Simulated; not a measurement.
# What r²SCAN and PBE0 cost for C3H11Si2

C3H11Si2 has 16 atoms, and is taken here with a charge of +1 and with spin multiplicity 3, which need not be its ground state. A run at the PBE0/def2-SVPD level (196 basis functions) took 25 s, on 2 threads of an Arm Neoverse V2. Every run below took under a minute.

Neighbour distances: Si–Si 2.53 Å, Si–C 1.84 to 1.87 Å, Si–H 1.48 to 1.63 Å, C–H 1.10 Å. Single point, computed with an electronic-structure code. Settings: def2-SVPD (196 functions); unrestricted. PBE0 took 25 s on 2 threads of an Arm Neoverse V2. Result: energy −698.79988 hartree.

Neighbour distances: Si–Si 2.53 Å, Si–C 1.84 to 1.87 Å, Si–H 1.48 to 1.63 Å, C–H 1.10 Å. Single point, computed with an electronic-structure code. Settings: def2-SVP (133 functions); unrestricted; no search from other starts. r²SCAN-D4 took 6.3 s on 2 threads of an Arm Neoverse V2. Result: energy −699.06277 hartree.

The PBE0/def2-SVPD run was launched with `dft run input.yaml --threads 2 --pin off --max-ram 4350MiB --events-out events.jsonl --progress --plain --runs-dir runs`.

Times are wall-clock times, each measured once on a shared host, where other jobs can slow it. The times of the program are those of a development build of December 2026. Unless noted, its times include a search for a lower state from other starts. The results hold for the settings shown, and need not be converged.
